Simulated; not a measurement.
# Si2H7Cl at 12 levels of theory: results, times and hardware

Si2H7Cl has 10 atoms, and is taken here as neutral and with spin multiplicity 1. A run at the CCSD(T)/def2-TZVPP level (224 basis functions) needed 57 s, on 4 threads of an Intel Xeon at 2.5 GHz.

Neighbour distances: Si–Cl 2.05 Å, Si–H 1.48 to 1.49 Å. No bond of normal length joins SiH3Cl and SiH4, which come within 2.97 Å. The geometry need not be a minimum. Single points, computed with an electronic-structure code. Each one ran with 4 threads of an Intel Xeon at 2.5 GHz.

| Method | Basis | Energy (hartree) | Correlation energy (hartree) | HOMO–LUMO gap (eV) | Wall time | Notes |
| --- | --- | --- | --- | --- | --- | --- |
| BLYP-D4 | def2-TZVPP (224 functions) | −1043.43041 | – | – | 2.9 s |  |
| PBE-D4 | def2-TZVPP (224 functions) | −1042.93676 | – | – | 2.6 s |  |
| B97M-V | def2-TZVPP (224 functions) | −1043.17547 | – | – | 8.6 s |  |
| r²SCAN-D4 | def2-TZVPP (224 functions) | −1043.35352 | – | – | 4.6 s |  |
| HF | STO-3G (34 functions) | −1029.88012 | – | – | 0.41 s |  |
| B3LYP-D4 | def2-TZVPP (224 functions) | −1043.52414 | – | – | 4.0 s |  |
| PBE0-D4 | def2-TZVPP (224 functions) | −1043.04132 | – | 8.89 | 4.3 s |  |
| ωB97M-V | def2-TZVPP (224 functions) | −1043.35036 | – | – | 11 s |  |
| B2PLYP | def2-TZVPP (224 functions) | −1043.06318 | – | – | 7.5 s | 15 frozen orbitals |
| MP2 | def2-QZVPP (420 functions) | −1042.04285 | −0.50613 | – | 27 s | 15 frozen orbitals |
| RPA@PBE | def2-TZVPP (224 functions) | −1042.35674 | −0.89918 | – | 6.5 s | 15 frozen orbitals |
| CCSD(T) | def2-TZVPP (224 functions) | −1042.05625 | −0.55109 | – | 57 s | 15 frozen orbitals |

At the same numerical settings on the same kind of machine, B2PLYP/def2-TZVPP took about 2.9 times as long as PBE-D4/def2-TZVPP, RPA@PBE/def2-TZVPP about 2.5 times and CCSD(T)/def2-TZVPP about 22 times. No ratio to PBE-D4/def2-TZVPP is drawn for MP2/def2-QZVPP, since the runs differ in settings.

The CCSD(T)/def2-TZVPP run was launched with `dft run in.yaml --threads 4 --pin off --events-out ev --progress --plain --max-ram 9574MiB`.

Each time is the wall time of a single run on a host shared with other jobs, which makes it rough. The times of the program are those of a development build of December 2026. Unless noted, its times include a search for a lower state from other starts. The results hold for the settings shown, and need not be converged.
